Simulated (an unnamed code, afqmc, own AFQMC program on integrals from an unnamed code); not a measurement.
# The cost of calculations on CH5

CH5 has 6 atoms, and is taken here as neutral and with spin multiplicity 2.

Neighbour distances: C–H 1.08 to 1.09 Å. No bond of normal length joins H and CH4, which come within 1.29 Å. The geometry need not be a minimum. Single points, computed with the unnamed code.

| Method | Basis | Energy (hartree) | Correlation energy (hartree) | Dipole (D) | Wall time | Hardware | Notes |
| --- | --- | --- | --- | --- | --- | --- | --- |
| PBE | cc-pVDZ (39 functions) | −40.90647 | – | – | 0.56 s | 1 thread, AMD EPYC 7R13 (Zen 3) | unrestricted |
| revPBE | cc-pVDZ (39 functions) | −40.96461 | – | – | 0.46 s | 1 thread, AMD EPYC 7R13 (Zen 3) | unrestricted |
| r²SCAN | cc-pVDZ (39 functions) | −40.94797 | – | 0.13 | 1.1 s | 1 thread, AMD EPYC 7R13 (Zen 3) | unrestricted; also forces |
| HF | cc-pVDZ (39 functions) | −40.64109 | – | – | 0.15 s | 1 thread, AMD EPYC 7R13 (Zen 3) | unrestricted |
| B3LYP | cc-pVDZ (39 functions) | −40.98025 | – | – | 0.52 s | 1 thread, AMD EPYC 7R13 (Zen 3) | unrestricted |
| PBE0 | cc-pVDZ (39 functions) | −40.91880 | – | 0.04 | 0.61 s | 1 thread, AMD EPYC 7R13 (Zen 3) | unrestricted; also forces |
| ωB97M-V | cc-pVDZ (39 functions) | −40.92063 | – | 0.04 | 1.9 s | 1 thread, AMD EPYC 7R13 (Zen 3) | unrestricted; also forces |
| B2PLYP | cc-pVDZ (39 functions) | −40.91306 | – | – | 0.58 s | 1 thread, AMD EPYC 7R13 (Zen 3) | 1 frozen orbital; unrestricted |
| MP2 | def2-mTZVP (34 functions) | −40.79496 | −0.15138 | – | 0.21 s | 1 thread, Arm Neoverse V2 | 1 frozen orbital; restricted open-shell |
| RPA@PBE | cc-pVDZ (39 functions) | −40.95013 | −0.31891 | – | 0.60 s | 1 thread, AMD EPYC 7R13 (Zen 3) | 1 frozen orbital; unrestricted |
| SC-NEVPT2(3,3) | cc-pVDZ (39 functions) | −40.81251 | – | – | 0.24 s | 1 thread, AMD EPYC 7R13 (Zen 3) | frozen core; restricted open-shell |
| CCSD(T) | cc-pVDZ (39 functions) | −40.84038 | −0.19930 | – | 1.4 s | 1 thread, AMD EPYC 7R13 (Zen 3) | 1 frozen orbital; unrestricted; also forces |
| CCSD(T) | def2-QZVPP (207 functions) | −40.90861 | −0.24860 | – | 6.5 s | 1 × NVIDIA H100 + 1 thread, AMD EPYC 7R13 (Zen 3) | 1 frozen orbital; unrestricted |
| CCSDT(Q) | cc-pVDZ (39 functions) | −40.84106 | −0.19998 | – | 11 s | 1 thread, AMD EPYC 7R13 (Zen 3) | 1 frozen orbital; unrestricted |
| CCSDTQ | cc-pVDZ (39 functions) | −40.84106 | −0.20272 | – | 26 s | 1 × NVIDIA H100 + 2 threads, AMD EPYC 7R13 (Zen 3) | 1 frozen orbital; restricted open-shell |
| full CI | 6-31G (19 functions) | −40.74220 | – | – | 75 s | 1 thread, Arm Neoverse V2 | 1 frozen orbital; restricted open-shell |

No ratio to PBE/cc-pVDZ is drawn for the higher levels, because of different hardware or settings or searches for a lower state. CCSDT(Q)/cc-pVDZ lies 0.68 millihartree below CCSD(T)/cc-pVDZ.

The geometry is the same as above. Single point, computed with afqmc (an in-house AFQMC program). Settings: cc-pVTZ (100 functions); unrestricted; 9 correlated electrons; integrals made beforehand; AFQMC/CISD (phaseless, with the CISD trial state; statistical error 0.17 millihartree) on one NVIDIA H100 GPU and 2 threads of an AMD EPYC 7R13 (Zen 3). Result: energy −40.89556 hartree.

The AFQMC/CISD/cc-pVTZ run was launched with `afqmc ham --method phaseless --trial cisd --walkers 1100 --populations 20 --least-time 60 --time-step 0.005 --steps-per-block 50 --equilibration-blocks 28 --max-blocks 4000 --target-error 0.00018 --factor-cut 1e-05 --start spin_pure --seed 3208 --release-times 0.24,0.51,0.99,1.62,2.4 --release-step 0.03 --release-every 3 --taylor-order 6`.

Each time is the wall time of a single run on a shared host, where other jobs can slow it. Other jobs may have used the GPU too. The times of the unnamed code are those of a development build of December 2026. Unless noted, its times include a search for a lower state from other starts. The results hold for the settings shown, and need not be converged.
